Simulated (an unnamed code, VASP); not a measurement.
How long does HSE06 take for Be2TeO?

The system is a crystal of composition Be2TeO. A run at the HSE06 level (4 atoms, 4×4×4 k mesh) took 8.3 min in VASP, with 1 MPI rank on an Intel Xeon.

Cell: 4 atoms, space group P-4m2, edges of 3.440, 3.440 and 4.598 Å, angles of 90°, 13.61 Å³ per atom. Single points with forces and stress, computed with VASP 6.6.1. Settings: no spin polarisation. Each run used 1 MPI rank on an Intel Xeon.

Method  Basis                    k mesh  Gap (eV)  Pressure (GPa)  Largest force (eV/Å)  Wall time  Notes
PBE     PAW (Be, O, Te), 600 eV  6×6×4   none      0.9             0.261                 15 s
r²SCAN  PAW (Be, O, Te), 660 eV  4×4×4   none      0.7             0.004                 48 s
HSE06   PAW (Be, O, Te), 520 eV  4×4×4   none      −1.0            0.029                 8.3 min    also fields on a grid

No ratio to PBE is drawn for r²SCAN or HSE06, since the runs differ in settings. The times of r²SCAN and HSE06 include a first step with PBE, which took 11 s and 12 s.

The cell is the same as above. Single points, run with the unnamed code. Settings: no spin polarisation.

Method  Basis        k mesh  Gap (eV)  Pressure (GPa)  Largest force (eV/Å)  Notes
PBE     PAW, 420 eV  6×6×4   none      0.7             0.235                 also forces and stress
r²SCAN  PAW, 500 eV  6×6×4   none      –               –                     also bands on a path, fields on a grid and Wannier functions
HSE06   PAW, 420 eV  4×4×4   none      −1.0            0.039                 also forces and stress

No ratio to PBE is drawn for r²SCAN or HSE06, since the runs differ in hardware or settings.

Starting cell: 4 atoms, space group P-4m2, edges of 3.430, 3.430 and 4.638 Å, angles of 90°, 13.64 Å³ per atom. Relaxation of cell and atoms, run with VASP 6.6.1. Settings: plane waves to 660 eV with PAW (Be, O, Te); a 6×6×6 k mesh; no spin polarisation. r²SCAN took 7.7 min with 1 MPI rank on an AMD EPYC (Zen 5). Result: relaxed volume 13.61 Å³/atom, no gap.

The time of r²SCAN includes a first relaxation with PBE, which took 28 s.

Each step of the HSE06 (VASP) run was launched with:
    mpirun -np 1 vasp_std > vasp.out

Times are wall-clock times, each measured once on a shared host, where other jobs can slow it. The 4×4×4 mesh is coarse, and a denser one would cost more. Results belong to these settings; their convergence is not shown here.
